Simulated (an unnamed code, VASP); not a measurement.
# H13O6F at 2 levels of theory: results, times and hardware

The system is a disordered cell of composition H13O6F. A relaxation of the atoms at the r²SCAN level (20 atoms, 1×1×1 k mesh) needed 4.8 min in the unnamed code, on 1 thread of an Arm Neoverse V1.

Starting cell: 20 atoms, edges of 6.528 Å, angles of 90°, 13.91 Å³ per atom. Relaxation of the atoms, computed with the unnamed code. Settings: plane waves to 500 eV with PAW; a 1×1×1 k mesh; no spin polarisation. r²SCAN took 4.8 min on 1 thread of an Arm Neoverse V1. Result: gap 5.63 eV.

Another structure of this composition: 20 atoms, edges of 5.553 Å, angles of 90°, 8.56 Å³ per atom. Single point with forces and stress, run with VASP 6.6.1. Settings: plane waves to 520 eV with PAW (F, H, O); a 1×1×1 k mesh; no spin polarisation; PBE-D3(BJ). Result: pressure 1.7 GPa, largest force 0.304 eV/Å.

A busy host probably lengthened the run of PBE-D3(BJ).

The r²SCAN run was launched with `dft run input.yaml --threads 1 --pin off --max-ram 3072MiB --backend cpu --events-out ev --progress --plain --runs-dir out`.

Each time is the wall time of a single run on a host shared with other jobs, which makes it rough. The times of the unnamed code are those of a development build of December 2026. Gaps lie between the cell's highest filled and lowest empty level on the k mesh. The 1×1×1 mesh is coarse, and a denser one would cost more. The results hold for the settings shown, and need not be converged.
